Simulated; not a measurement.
How long does HSE06 take for Ga48N47Se?

The system is a supercell of composition Ga48N47Se. A run at the HSE06 level (96 atoms, 1×1×1 shifted k mesh) finished in 99 s, on one NVIDIA H100 GPU and 4 threads of an AMD EPYC 7R13 (Zen 3), building on an earlier run.

Cell: 96 atoms, edges of 11.150, 11.150 and 10.487 Å, angles of 90°, 90° and 120°, 11.76 Å³ per atom. Single points with forces, computed with an electronic-structure code. Settings: spin-polarised; total moment held. Each run used one NVIDIA H100 GPU and 4 threads of an AMD EPYC 7R13 (Zen 3).

Method  Basis                         k mesh         Gap (eV)  Largest force (eV/Å)  Net moment (μB)  Wall time  Notes
PBE     PAW (an earlier set), 420 eV  2×2×2 shifted  none      0.022                 1.00             31 s       started from an earlier run; also populations, field gradients and analysis of states
r²SCAN  PAW (an earlier set), 500 eV  1×1×1 shifted  0.05      0.072                 1.00             8.6 s
HSE06   PAW (an earlier set), 420 eV  1×1×1 shifted  0.26      0.099                 1.00             99 s       started from an earlier run; also populations, field gradients and analysis of states

No ratio to PBE is drawn for r²SCAN or HSE06, since the runs differ in settings. At one k point in this cell, the results of HSE06 may be off.

Each time is the wall time of a single run on a host shared with other jobs, which makes it rough. Other jobs may have used the GPU too. The times of the program are those of a development build of December 2026. With spin, its times can include a search for a lower state. Gaps lie between the cell's highest filled and lowest empty level on the k mesh. The results hold for the settings shown, and need not be converged.
